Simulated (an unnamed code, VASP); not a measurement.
# What PBE and r²SCAN cost for LiPt3

The system is a crystal of composition LiPt3. A relaxation of cell and atoms at the r²SCAN level (4 atoms, 12×12×12 k mesh) finished in 30 min in VASP, with 1 MPI rank on an AMD EPYC (Zen 5).

Starting cell: 4 atoms, space group Fm-3m, edges of 4.359 Å, angles of 60°, 14.64 Å³ per atom. Relaxation of cell and atoms, computed with VASP 6.6.1. Settings: plane waves to 830 eV with PAW (Li_sv, Pt); a 12×12×12 k mesh; no spin polarisation. r²SCAN took 30 min with 1 MPI rank on an AMD EPYC (Zen 5). Result: relaxed volume 14.66 Å³/atom, no gap.

The time of r²SCAN includes a first relaxation with PBE, which took 9.2 min.

Starting cell: 4 atoms, space group Fm-3m, edges of 4.424 Å, angles of 60°, 15.30 Å³ per atom. Relaxation of cell and atoms, computed with the unnamed code. Further output: fields on a grid. Settings: plane waves to 420 eV with PAW; a 12×12×12 k mesh; no spin polarisation; PBE. Result: relaxed volume 14.99 Å³/atom, no gap.

Each step of the r²SCAN run was launched with `mpirun -np 1 vasp_std > vasp.out`.

Times are wall-clock times, each measured once on a host shared with other jobs, which makes it rough. The unnamed code was a development build of December 2026. The results hold for the settings shown, and need not be converged.
